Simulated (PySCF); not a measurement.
# C5H4ClF2N: results and run times by method

C5H4ClF2N (SMILES FC(F)c1ccc(Cl)[nH]1) has 13 atoms, and is taken here as neutral and with spin multiplicity 1. A run at the PBE0/def2-SVP level (150 basis functions) took 13 s in PySCF, on 1 thread of an Arm Neoverse N1.

Neighbour distances include: C–Cl 1.71 Å, C–F 1.36 Å, C–N 1.35 to 1.37 Å, C–C 1.37 to 1.48 Å. Single point, run with PySCF 2.14.0 (with in-house routines). Settings: def2-SVP (150 functions); density fitting. PBE0 took 13 s on 1 thread of an Arm Neoverse N1. Result: energy −906.46735 hartree, HOMO–LUMO gap 6.71 eV, dipole 0.76 D.

The geometry is the same as above. NMR calculation, run with PySCF 2.14.0 (with in-house routines). Settings: pcSseg-1 (180 functions); density fitting. KT3 took 48 s on 1 thread of an Arm Neoverse N1. Result: mean C shielding 73.6 ppm, mean H shielding 25.04 ppm, HOMO–LUMO gap 4.72 eV.

Each time is the wall time of a single run on a shared host, where other jobs can slow it. Results belong to these settings; their convergence is not shown here.
